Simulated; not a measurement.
# The cost of calculations on CdGeO3

The system is a crystal of composition CdGeO3. A run at the HSE06 level (5 atoms, 4×4×4 k mesh) finished in 30 s, on one NVIDIA H100 GPU and 2 threads of an AMD EPYC 7R13 (Zen 3). Every run below took under a minute.

Cell: 5 atoms, space group Pm-3m, edges of 3.727 Å, angles of 90°, 10.36 Å³ per atom. Single points with forces and stress, run with an electronic-structure code. Settings: no spin polarisation.

| Method | Basis | k mesh | Gap (eV) | Pressure (GPa) | Wall time | Hardware | Notes |
| --- | --- | --- | --- | --- | --- | --- | --- |
| PBE | PAW, 420 eV | 8×8×8 | 0.24 | 8.8 | 2.0 s | 2 threads, AMD EPYC 7R13 (Zen 3) | also bands on a path |
| r²SCAN | PAW, 500 eV | 6×6×6 | 0.91 | 0.0 | 2.2 s | 4 threads, Arm Neoverse V1 | also fields on a grid |
| HF | PAW, 420 eV | 4×4×4 | 10.98 | −3.9 | 23 s | 1 × NVIDIA H100 + 2 threads, AMD EPYC 7R13 (Zen 3) | also bands on a path |
| HSE06 | PAW, 420 eV | 4×4×4 | 1.93 | −0.4 | 30 s | 1 × NVIDIA H100 + 2 threads, AMD EPYC 7R13 (Zen 3) | also bands on a path |
| PBE0 | PAW, 420 eV | 4×4×4 | 2.66 | −0.5 | 19 s | 1 × NVIDIA H100 + 2 threads, AMD EPYC 7R13 (Zen 3) | also bands on a path and fields on a grid |

No ratio to PBE is drawn for r²SCAN, HSE06 or PBE0, since the runs differ in hardware and settings.

Starting cell: 5 atoms, space group Pm-3m, edges of 3.782 Å, angles of 90°, 10.82 Å³ per atom. Relaxations of cell and atoms, computed with an electronic-structure code. Settings: a 6×6×6 k mesh; no spin polarisation. Each one ran with 2 threads of an AMD EPYC 7R13 (Zen 3).

| Method | Basis | Relaxed volume (Å³/atom) | Gap (eV) | Wall time | Notes |
| --- | --- | --- | --- | --- | --- |
| PBEsol | PAW, 420 eV | 10.42 | 0.07 | 5.0 s | also fields on a grid |
| r²SCAN | PAW, 500 eV | 10.36 | 0.91 | 7.5 s |  |

No cost ratio is given, since the runs differ in settings.

The r²SCAN (relaxation) run was launched with `dft run input.yaml --threads 2 --pin off --max-ram 20275MiB --backend cpu --events-out ev --progress --plain --runs-dir out`.

Each time is the wall time of a single run on a shared host, where other jobs can slow it. Other jobs may have used the GPU too. The program was a development build of December 2026, and later builds may differ in speed. Gaps are read on the k mesh, which can miss the band edges. The results hold for the settings shown, and need not be converged.
